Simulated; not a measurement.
How long does r²SCAN take for Zn2In4S8?

The system is a slab of composition Zn2In4S8. A relaxation of the atoms and part of the cell at the r²SCAN-D3(BJ) level (14 atoms, 12×12×1 k mesh) finished in 4.7 min, on 16 threads of an Intel Xeon at 2.7 GHz. Every run below took under five minutes.

Starting cell: 14 atoms, edges of 3.881, 3.881 and 63.592 Å, angles of 90°, 90° and 120°. Relaxations of the atoms and part of the cell, computed with an electronic-structure code. Settings: a 12×12×1 k mesh; no spin polarisation. Hardware for each run: 16 threads of an Intel Xeon at 2.7 GHz.

Method         Basis        Gap (eV)  Wall time
LDA            PAW, 420 eV  none      2.6 min
PBE            PAW, 420 eV  none      3.4 min
r²SCAN-D3(BJ)  PAW, 500 eV  none      4.7 min

No ratio to PBE is drawn for r²SCAN-D3(BJ), since the runs differ in settings.

The r²SCAN-D3(BJ) run was launched with:
    dft run input.yaml --threads 16 --pin off --max-ram 32768MiB --backend cpu --events-out ev --progress --plain --runs-dir out

Times are wall-clock times, each measured once on a shared host, where other jobs can slow it. The times of the program are those of a development build of December 2026. The results hold for the settings shown, and need not be converged.
